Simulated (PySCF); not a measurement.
# How long does ωB97X take for C8H7BrFO2?

C8H7BrFO2 (SMILES Cc1ccc(C([O-])(O)F)cc1Br) has 19 atoms, and is taken here with a charge of −1 and with spin multiplicity 1. A run at the ωB97X-D3(BJ)/ma-def2-SVP level (269 basis functions) took 35 s in PySCF, on 1 thread of an Arm Neoverse V1.

Neighbour distances include: C–Br 1.91 Å, C–F 1.53 Å, C–O 1.25 to 1.42 Å, C–C 1.39 to 1.54 Å. Single points, computed with PySCF 2.14.0 (with in-house routines). Settings: density fitting. Each run used 1 thread of an Arm Neoverse V1.

| Method | Basis | Energy (hartree) | HOMO–LUMO gap (eV) | Wall time | Notes |
| --- | --- | --- | --- | --- | --- |
| BP86-D3(BJ) | cc-pVDZ (216 functions) | −3133.88105 | 2.54 | 58 s |  |
| ωB97X-D3(BJ) | ma-def2-SVP (269 functions) | −3133.08335 | 10.56 | 35 s | continuum solvent, ethanol |

No ratio is drawn from the two times, since the runs differ in settings.

Times are wall-clock times, each measured once on a host shared with other jobs, which makes it rough. The results hold for the settings shown, and need not be converged.
